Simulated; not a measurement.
# The cost of calculations on CH7AlBO

CH7AlBO (SMILES CB[OH+][AlH2]) has 11 atoms, and is taken here with a charge of +1 and with spin multiplicity 3, which need not be its ground state. A run at the PBE0/def2-TZVPD level (220 basis functions) took 13 s, on 2 threads of an Arm Neoverse V1. Every run below took under a minute.

Neighbour distances include: Al–O 1.90 Å, B–O 1.45 Å, B–C 1.53 Å, Al–H 1.56 Å. Single point, run with an electronic-structure code. Settings: def2-TZVPD (220 functions); unrestricted. PBE0 took 13 s on 2 threads of an Arm Neoverse V1. Result: energy −384.18577 hartree.

Another geometry was used too. Neighbour distances include: Al–O 1.83 Å, B–O 1.40 Å, B–C 1.56 Å, Al–H 1.52 Å. Single point, computed with an electronic-structure code. Settings: def2-SVP (95 functions); unrestricted; no search from other starts. r²SCAN-D4 took 3.3 s on 2 threads of an Arm Neoverse V1. Result: energy −384.11854 hartree.

The PBE0/def2-TZVPD run was launched with `dft run input.yaml --threads 2 --pin off --max-ram 4350MiB --events-out events.jsonl --progress --plain --runs-dir runs`.

Each time is the wall time of a single run on a shared host, where other jobs can slow it. The program was a development build of December 2026, and later builds may differ in speed. Unless noted, its times include a search for a lower state from other starts. Results belong to these settings; their convergence is not shown here.
